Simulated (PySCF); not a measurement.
# How long does MP2 take for ZrF3?

ZrF3 has 4 atoms, and is taken here as neutral and with spin multiplicity 2. A run at the MP2/def2-QZVPP level (252 basis functions) took 5.1 min in PySCF, on 1 thread of an Intel Xeon at 2.5 GHz (Skylake/Cascade Lake). Every run below took under ten minutes.

Neighbour distances: Zr–F 1.90 Å. Single points, run with PySCF 2.14.0. Settings: unrestricted; density fitting; core potential. Each one ran with 1 thread of an Intel Xeon at 2.5 GHz (Skylake/Cascade Lake).

| Method | Basis | Energy (hartree) | Correlation energy (hartree) | Wall time | Notes |
| --- | --- | --- | --- | --- | --- |
| PBE-D4 | def2-TZVPP (149 functions) | −346.68618 | – | 40 s |  |
| SVWN5 | def2-TZVPP (149 functions) | −344.95220 | – | 28 s |  |
| r²SCAN-D4 | def2-TZVPP (149 functions) | −346.85484 | – | 60 s |  |
| B3LYP-D4 | def2-TZVPP (149 functions) | −346.97076 | – | 29 s |  |
| PBE0-D4 | def2-TZVPP (149 functions) | −346.65008 | – | 3.7 min |  |
| ωB97M-V | def2-TZVPP (149 functions) | −346.79376 | – | 2.5 min |  |
| PBE-QIDH | def2-TZVPP (149 functions) | −346.55256 | – | 2.9 min | 3 frozen orbitals |
| MP2 | def2-QZVPP (252 functions) | −346.44149 | −1.19618 | 5.1 min | 3 frozen orbitals |
| CCSD(T) | def2-SVP (73 functions) | −345.63589 | −0.80129 | 7.4 min | 3 frozen orbitals |

With matching settings and hardware, r²SCAN-D4/def2-TZVPP took about 1.5 times as long as PBE-D4/def2-TZVPP, ωB97M-V/def2-TZVPP about 3.8 times and PBE-QIDH/def2-TZVPP about 4.4 times. No ratio to PBE-D4/def2-TZVPP is drawn for MP2/def2-QZVPP or CCSD(T)/def2-SVP, since the runs differ in settings.

The MP2/def2-QZVPP run was launched with `python input.py`.

Times are wall-clock times, each measured once on a host shared with other jobs, which makes it rough. The results hold for the settings shown, and need not be converged.
